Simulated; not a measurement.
# What PBE and HSE06 cost for CaSiSb2

The system is a crystal of composition CaSiSb2. A run at the HSE06 level (4 atoms, 4×4×2 k mesh) finished in 2.5 min, on 2 threads of an Arm Neoverse N1. Every run below took under ten minutes.

Cell: 4 atoms, space group P-4m2, edges of 4.275, 4.275 and 7.418 Å, angles of 90°, 33.89 Å³ per atom. Single points with forces and stress, run with an electronic-structure code. Settings: no spin polarisation. Each run used 2 threads of an Arm Neoverse N1.

| Method | Basis | k mesh | Gap (eV) | Pressure (GPa) | Largest force (eV/Å) | Wall time | Notes |
| --- | --- | --- | --- | --- | --- | --- | --- |
| PBE | PAW, 420 eV | 6×6×4 | none | 0.8 | 0.091 | 25 s | also bands on a path |
| r²SCAN | PAW, 500 eV | 6×6×4 | none | 0.0 | 0.003 | 36 s | also bands on a path and fields on a grid |
| HSE06 | PAW, 420 eV | 4×4×2 | none | 0.0 | 0.133 | 2.5 min | also bands on a path |
| PBE0 | PAW, 420 eV | 4×4×2 | none | 0.0 | 0.141 | 2.3 min |  |

No ratio to PBE is drawn for r²SCAN, HSE06 or PBE0, since the runs differ in settings.

The starting cell is the same as above. Relaxation of cell and atoms, computed with an electronic-structure code. Settings: plane waves to 420 eV with PAW; a 4×4×2 k mesh; no spin polarisation. HSE06 took 7.4 min on 2 threads of an Arm Neoverse N1. Result: relaxed volume 34.06 Å³/atom, no gap.

Starting cell: 4 atoms, space group P-4m2, edges of 4.275, 4.275 and 7.530 Å, angles of 90°, 34.40 Å³ per atom. Relaxations of cell and atoms, computed with an electronic-structure code. Settings: a 6×6×4 k mesh; no spin polarisation. Hardware for each run: 2 threads of an Arm Neoverse N1.

| Method | Basis | Relaxed volume (Å³/atom) | Gap (eV) | Wall time |
| --- | --- | --- | --- | --- |
| LDA | PAW, 420 eV | 31.36 | none | 64 s |
| r²SCAN | PAW, 500 eV | 33.89 | none | 2.1 min |

No cost ratio is given, since the runs differ in settings.

The HSE06 (single point) run was launched with `dft run input.yaml --threads 2 --pin off --max-ram 2211MiB --backend cpu --events-out ev --progress --plain --runs-dir out`.

Times are wall-clock times, each measured once on a host shared with other jobs, which makes it rough. The program was a development build of December 2026, and later builds may differ in speed. The results hold for the settings shown, and need not be converged.
